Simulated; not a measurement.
# What PBE and G₀W₀@PBE cost for LiBr

The system is a crystal of composition LiBr. A run at the G₀W₀@PBE level (4 atoms, 6×6×4 k mesh) finished in 51 s, on 2 threads of an Arm Neoverse V2. Every run below took under ten minutes.

Cell: 4 atoms, space group P6_3/mmc, edges of 3.839, 3.839 and 6.426 Å, angles of 90°, 90° and 120°, 20.51 Å³ per atom. Single points, run with an electronic-structure code. Settings: no spin polarisation.

| Method | Basis | k mesh | Gap (eV) | Pressure (GPa) | Correlation energy (eV/atom) | Wall time | Hardware | Notes |
| --- | --- | --- | --- | --- | --- | --- | --- | --- |
| PBE | PAW, 420 eV | 6×6×4 | 4.96 | 0.5 | – | 0.55 s | 4 threads, Arm Neoverse V1 | also forces and stress |
| r²SCAN | PAW, 500 eV | 6×6×4 | 5.85 | 0.0 | – | 2.3 s | 2 threads, Arm Neoverse V2 | also forces and stress |
| HF | PAW, 420 eV | 6×6×4 | 13.18 | 2.9 | – | 4.2 min | 2 threads, Intel Xeon at 2.5 GHz (Skylake/Cascade Lake) | also forces, stress and bands on a path |
| HSE06 | PAW, 420 eV | 6×6×4 | 6.19 | −0.1 | – | 4.3 min | 2 threads, Intel Xeon at 2.5 GHz (Skylake/Cascade Lake) | also forces, stress and bands on a path |
| PBE0 | PAW, 420 eV | 6×6×4 | 6.88 | −0.2 | – | 4.0 min | 2 threads, Intel Xeon at 2.5 GHz (Skylake/Cascade Lake) | also forces, stress and bands on a path |
| RPA@PBE | norm-conserving potentials, 1034 eV | 6×6×2 | – | – | −6.243 | 9.3 min | 1 × NVIDIA H100 + 2 threads, AMD EPYC 7R13 (Zen 3) | response to 223 eV, extrapolated |
| G₀W₀@LDA | PAW, 420 eV | 6×6×2 | 7.00 | – | – | 95 s | 2 threads, Arm Neoverse V2 | 308 empty bands; screening to 140 eV; contour deformation |
| G₀W₀@PBE | PAW, 420 eV | 6×6×4 | 6.96 | – | – | 51 s | 2 threads, Arm Neoverse V2 | 133 empty bands; screening to 80 eV; contour deformation |
| G₀W₀@r²SCAN | PAW, 500 eV | 6×6×2 | 7.59 | – | – | 1.8 min | 2 threads, Arm Neoverse V2 | 308 empty bands; screening to 140 eV; contour deformation |

At the same numerical settings on the same kind of machine, PBE0 took about as long as HF. No ratio to HF is drawn for some of the others, since the runs differ in hardware and settings. The gap is 1.23 eV wider with HSE06 than with PBE. The 7.00 eV of G₀W₀@LDA is a quasiparticle gap; its starting point has 4.67 eV.

The starting cell is the same as above. Relaxation of cell and atoms, run with an electronic-structure code. Settings: plane waves to 420 eV with PAW; a 6×6×4 k mesh; no spin polarisation. HSE06 took 3.6 min on 2 threads of an Intel Xeon at 2.5 GHz (Skylake/Cascade Lake). Result: relaxed volume 20.42 Å³/atom, gap 6.21 eV.

Starting cell: 4 atoms, space group P6_3/mmc, edges of 3.862, 3.862 and 6.455 Å, angles of 90°, 90° and 120°, 20.84 Å³ per atom. Relaxations of cell and atoms, run with an electronic-structure code. Settings: a 12×12×4 k mesh; no spin polarisation. Each run used 2 threads of an Intel Xeon at 2.5 GHz (Skylake/Cascade Lake).

| Method | Basis | Relaxed volume (Å³/atom) | Gap (eV) | Wall time |
| --- | --- | --- | --- | --- |
| LDA | PAW, 420 eV | 18.66 | 5.13 | 16 s |
| r²SCAN | PAW, 500 eV | 20.51 | 5.84 | 32 s |

No cost ratio is given, since the runs differ in settings.

The G₀W₀@PBE run was launched with `dft run input.yaml --threads 2 --pin off --max-ram 3686MiB --backend cpu --events-out ev --progress --plain --runs-dir out`.

Times are wall-clock times, each measured once on a host shared with other jobs, which makes it rough. Other jobs may have used the GPU too. The times of the program are those of a development build of December 2026. Gaps are read on the k mesh, which can miss the band edges. Results belong to these settings; their convergence is not shown here.
